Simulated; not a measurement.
GeH3OF3 at 2 levels of theory: results, times and hardware

GeH3OF3 has 8 atoms, and is taken here as neutral and with spin multiplicity 1. A geometry optimisation at the PBE0-D4/def2-SVP level (103 basis functions) needed 29 s, on 2 threads of an Arm Neoverse V1. Every run below took under a minute.

Neighbour distances at the start include: Ge–F 1.72 to 1.74 Å, Ge–O 1.76 Å, Ge–H 1.52 Å, F–H 0.93 Å. No bond of normal length joins GeH2OF2 and HF, which come within 2.01 Å. Geometry optimisation, run with an electronic-structure code. Settings: def2-SVP (103 functions). PBE0-D4 took 29 s on 2 threads of an Arm Neoverse V1. Result: energy −2452.48545 hartree, dipole 2.16 D.

Neighbour distances at the start include: Ge–F 1.72 to 1.73 Å, Ge–O 1.77 Å, Ge–H 1.51 Å, F–H 0.93 Å. No bond of normal length joins GeH2OF2 and HF, which come within 2.20 Å. Geometry optimisation, computed with an electronic-structure code. Settings: def2-SVP (103 functions). r²SCAN-D4 took 14 s on 4 threads of an Arm Neoverse V1. Result: energy −2452.93864 hartree, dipole 2.20 D.

The PBE0-D4 run was launched with:
    dft run input.yaml --threads 2 --pin off --max-ram 3072MiB --backend cpu --events-out ev --progress --plain --runs-dir out

Each time is the wall time of a single run on a host shared with other jobs, which makes it rough. The times of the program are those of a development build of December 2026. Unless noted, its times include a search for a lower state from other starts. Results belong to these settings; their convergence is not shown here.
